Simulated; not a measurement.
# What PBE and RPA@PBE cost for GaB

GaB has 2 atoms, and is taken here with a charge of +1 and with spin multiplicity 2. A run at the RPA@PBE/cc-pVDZ level (41 basis functions) took 5.0 s, on 1 thread of an Arm Neoverse V1. Every run below took under a minute.

Neighbour distances: Ga–B 2.03 Å. Single points, computed with an electronic-structure code. Settings: cc-pVDZ (41 functions). Each run used 1 thread of an Arm Neoverse V1.

| Method | Energy (hartree) | Correlation energy (hartree) | Wall time | Notes |
| --- | --- | --- | --- | --- |
| PBE | −1948.88286 | – | 2.9 s | unrestricted |
| B97M-V | −1948.85427 | – | 11 s | unrestricted |
| r²SCAN | −1949.17724 | – | 12 s | unrestricted |
| HF | −1947.50194 | – | 2.1 s | unrestricted |
| B3LYP | −1949.26841 | – | 2.2 s | unrestricted |
| PBE0 | −1948.92125 | – | 2.5 s | unrestricted |
| ωB97M-V | −1949.09926 | – | 11 s | unrestricted |
| B2PLYP | −1948.77020 | – | 4.2 s | 15 frozen orbitals; unrestricted |
| MP2 | −1947.55795 | −0.07638 | 2.1 s | 15 frozen orbitals; restricted open-shell; also forces |
| RPA@PBE | −1947.65732 | −0.19633 | 5.0 s | 15 frozen orbitals; unrestricted |

No ratio to PBE is drawn for the higher levels, because of different settings or searches for a lower state. ⟨S²⟩ of the unrestricted determinant reaches 1.41, against 0.75 for a pure spin state.

The RPA@PBE run was launched with `dft run in.yaml --threads 1 --pin off --events-out ev --progress --plain --max-ram 2393MiB`.

Times are wall-clock times, each measured once on a shared host, where other jobs can slow it. The program was a development build of December 2026, and later builds may differ in speed. Unless noted, its times include a search for a lower state from other starts. The results hold for the settings shown, and need not be converged.
